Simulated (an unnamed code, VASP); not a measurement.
# Timings for PbTe: PBE, G₀W₀@PBE and more

The system is a crystal of composition PbTe. A run at the G₀W₀@PBE level (4 atoms, 6×6×2 k mesh) finished in 77 min in VASP, with 1 MPI rank on an AMD EPYC 9R45 (Zen 5).

Cell: 4 atoms, space group P6_3/mmc, edges of 5.498, 5.498 and 6.575 Å, angles of 90°, 90° and 120°, 43.04 Å³ per atom. Single points, computed with VASP 6.6.1. Settings: no spin polarisation.

| Method | Basis | k mesh | Gap (eV) | Pressure (GPa) | Wall time | Hardware | Notes |
| --- | --- | --- | --- | --- | --- | --- | --- |
| PBE | PAW (Pb_d, Te), 520 eV | 6×6×2 | 1.10 | 0.9 | 31 s | 1 MPI rank, Intel Xeon 6975P-C (Granite Rapids) | also forces and stress |
| r²SCAN | PAW (Pb_d, Te), 520 eV | 6×6×4 | 1.38 | 0.0 | 11 min | 1 MPI rank, Intel Xeon Platinum 8259CL (Cascade Lake) | also forces and stress |
| HSE06 | PAW (Pb_d, Te), 520 eV | 3×3×2 | 1.55 | 0.2 | 38 min | 1 MPI rank, Intel Xeon Platinum 8259CL (Cascade Lake) | also forces and stress |
| PBE0 | PAW (Pb_d, Te), 520 eV | 3×3×2 | 2.24 | 0.1 | 22 min | 1 MPI rank, Intel Xeon Platinum 8259CL (Cascade Lake) | also forces, stress and fields on a grid |
| G₀W₀@PBE | PAW (Pb_d_GW, Te_GW), 500 eV | 6×6×2 | 1.28 | – | 77 min | 1 MPI rank, AMD EPYC 9R45 (Zen 5) | 301 bands; screening to 80 eV; PRECFOCK = Fast |

No ratio to PBE is drawn for the higher levels, since the runs differ in hardware and settings. The 1.28 eV of G₀W₀@PBE is a quasiparticle gap; its starting point has 1.09 eV. The times of r²SCAN, HSE06 and PBE0 include a first step with PBE, which took 2.5 min, 58 s and 39 s. Of the 77 min for G₀W₀@PBE, the GW step itself took 52 min.

Starting cell: 4 atoms, space group P6_3/mmc, edges of 4.571, 4.571 and 7.958 Å, angles of 90°, 90° and 120°, 36.01 Å³ per atom. Relaxations of cell and atoms, run with the unnamed code. Settings: a 6×6×4 k mesh; no spin polarisation. Hardware for each run: 2 threads of an AMD EPYC 9R45 (Zen 5).

| Method | Basis | Relaxed volume (Å³/atom) | Gap (eV) | Notes |
| --- | --- | --- | --- | --- |
| PBEsol | PAW, 420 eV | 33.91 | none |  |
| r²SCAN | PAW, 500 eV | 35.43 | 0.38 | also fields on a grid |

Starting cell: 4 atoms, space group P6_3/mmc, edges of 4.544, 4.544 and 7.926 Å, angles of 90°, 90° and 120°, 35.43 Å³ per atom. Relaxation of cell and atoms, computed with the unnamed code. Settings: plane waves to 420 eV with PAW; a 6×6×2 k mesh; no spin polarisation. HSE06 result: relaxed volume 35.35 Å³/atom, gap 0.32 eV.

Each step of the G₀W₀@PBE run was launched with `mpirun -np 1 vasp_std > vasp.out`.

Each time is the wall time of a single run on a shared host, where other jobs can slow it. The unnamed code was a development build of December 2026. Gaps are read on the k mesh, which can miss the band edges. Results belong to these settings; their convergence is not shown here.
